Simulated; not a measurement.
# How long does r²SCAN take for Ga2Si2?

Ga2Si2 has 4 atoms, and is taken here with a charge of +1 and with spin multiplicity 2. A run at the r²SCAN-D4/def2-SVP level (100 basis functions) needed 4.5 s, on 2 threads of an Intel Xeon 6975P-C (Granite Rapids).

Neighbour distances: Ga–Si 2.68 to 2.69 Å, Si–Si 2.29 Å. No bond of normal length joins Ga and GaSi2, which come within 3.09 Å. Single points, run with an electronic-structure code. Settings: unrestricted. Each one ran with 2 threads of an Intel Xeon 6975P-C (Granite Rapids).

| Method | Basis | Energy (hartree) | Wall time | Notes |
| --- | --- | --- | --- | --- |
| r²SCAN-D4 | def2-SVP (100 functions) | −4427.62168 | 4.5 s | no search from other starts |
| HF | STO-3G (54 functions) | −4372.96880 | 32 s |  |

No cost ratio is given, since the runs differ in settings. ⟨S²⟩ of the unrestricted determinant reaches 3.68, against 0.75 for a pure spin state.

The r²SCAN-D4/def2-SVP run was launched with `dft run input.yaml --threads 2 --pin off --max-ram 4350MiB --events-out events.jsonl --progress --plain --runs-dir runs`.

Each time is the wall time of a single run on a host shared with other jobs, which makes it rough. The program was a development build of December 2026, and later builds may differ in speed. Unless noted, its times include a search for a lower state from other starts. Results belong to these settings; their convergence is not shown here.
